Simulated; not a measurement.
# GeSi3H9F at 3 levels of theory: results, times and hardware

GeSi3H9F (SMILES F[Si]([SiH3])([SiH3])[GeH3]) has 14 atoms, and is taken here as neutral and with spin multiplicity 1. A run at the CCSD(T)/def2-SVP level (145 basis functions) needed 60 s, on 2 threads of an Intel Xeon at 2.5 GHz (Skylake/Cascade Lake). Every run below took under five minutes.

Neighbour distances include: Ge–Si 2.41 Å, Si–Si 2.36 Å, Si–F 1.65 Å, Ge–H 1.54 to 1.55 Å. Single points, computed with an electronic-structure code. Each run used 2 threads of an Intel Xeon at 2.5 GHz (Skylake/Cascade Lake).

| Method | Basis | Energy (hartree) | Correlation energy (hartree) | Wall time | Notes |
| --- | --- | --- | --- | --- | --- |
| MP2 | def2-TZVPP (331 functions) | −3047.86032 | −0.88828 | 37 s | 25 frozen orbitals |
| CCSD(T) | def2-SVP (145 functions) | −3047.07647 | −0.81088 | 60 s | 25 frozen orbitals |

No cost ratio is given, since the runs differ in settings.

Another geometry was used too. Neighbour distances include: Ge–Si 2.36 Å, Si–Si 2.33 Å, Si–F 1.64 Å, Ge–H 1.50 Å. Single point, computed with an electronic-structure code. Settings: def2-SVP (145 functions); no search from other starts. r²SCAN-D4 took 6.3 s on 2 threads of an Intel Xeon at 2.5 GHz (Skylake/Cascade Lake). Result: energy −3050.02640 hartree, HOMO–LUMO gap 5.26 eV.

The CCSD(T)/def2-SVP run was launched with `dft run input.yaml --threads 2 --pin off --max-ram 5220MiB --events-out events.jsonl --progress --plain --runs-dir runs`.

Times are wall-clock times, each measured once on a host shared with other jobs, which makes it rough. The program was a development build of December 2026, and later builds may differ in speed. Unless noted, its times include a search for a lower state from other starts. The results hold for the settings shown, and need not be converged.
